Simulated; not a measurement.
What PBE and r²SCAN cost for InAlSb2

The system is a crystal of composition InAlSb2 with a charge of −1 per cell. A run at the r²SCAN level (4 atoms, 6×6×6 k mesh) needed 64 s, on 1 thread of an Intel Xeon at 2.5 GHz (Skylake/Cascade Lake). Every run below took under five minutes.

Cell: 4 atoms, space group R3m, edges of 7.856 Å, angles of 33.7°, 33.22 Å³ per atom. Single points with forces and stress, run with an electronic-structure code. Settings: no spin polarisation.

Method  Basis        k mesh    Gap (eV)  Largest force (eV/Å)  Wall time  Hardware
PBE     PAW, 420 eV  12×12×12  none      0.454                 93 s       1 thread, Intel Xeon at 2.7 GHz
PBEsol  PAW, 420 eV  12×12×12  none      0.370                 39 s       1 thread, Intel Xeon 6975P-C (Granite Rapids)
r²SCAN  PAW, 500 eV  6×6×6     none      0.420                 64 s       1 thread, Intel Xeon at 2.5 GHz (Skylake/Cascade Lake)

No ratio to PBE is drawn for r²SCAN, since the runs differ in hardware and settings.

The r²SCAN run was launched with:
    dft run input.yaml --threads 1 --pin off --max-ram 2560MiB --backend cpu --events-out ev --progress --plain --runs-dir out

Each time is the wall time of a single run on a host shared with other jobs, which makes it rough. The times of the program are those of a development build of December 2026. The results hold for the settings shown, and need not be converged.
